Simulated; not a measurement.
# C4H8GeOSi: results and run times by method

C4H8GeOSi (SMILES [SiH3]c1c[c]([GeH3])co1) has 15 atoms, and is taken here as neutral and with spin multiplicity 1. A run at the CCSD(T)/def2-SVP level (160 basis functions) finished in 27 s, on 2 threads of an Intel Xeon 6975P-C (Granite Rapids). Every run below took under a minute.

Neighbour distances include: Ge–C 1.94 Å, Si–C 1.87 Å, C–O 1.36 to 1.38 Å, C–C 1.38 to 1.44 Å. Single points, run with an electronic-structure code. Each one ran with 2 threads of an Intel Xeon 6975P-C (Granite Rapids).
- MP2 (def2-TZVPP, 357 functions; 19 frozen orbitals): 14 s; energy −2596.60142 hartree, correlation energy −1.25351 hartree
- CCSD(T) (def2-SVP, 160 functions; 19 frozen orbitals): 27 s; energy −2595.85402 hartree, correlation energy −1.13196 hartree

No cost ratio is given, since the runs differ in settings.

Another geometry was used too. Neighbour distances include: Ge–C 1.93 Å, Si–C 1.87 Å, C–O 1.34 to 1.36 Å, C–C 1.37 to 1.42 Å. Single point, run with an electronic-structure code. Settings: def2-SVP (160 functions); no search from other starts. r²SCAN-D4 took 2.0 s on 2 threads of an Intel Xeon 6975P-C (Granite Rapids). Result: energy −2598.23469 hartree, HOMO–LUMO gap 4.95 eV.

The CCSD(T)/def2-SVP run was launched with `dft run input.yaml --threads 2 --pin off --max-ram 5220MiB --events-out events.jsonl --progress --plain --runs-dir runs`.

Times are wall-clock times, each measured once on a shared host, where other jobs can slow it. The program was a development build of December 2026, and later builds may differ in speed. Unless noted, its times include a search for a lower state from other starts. The results hold for the settings shown, and need not be converged.
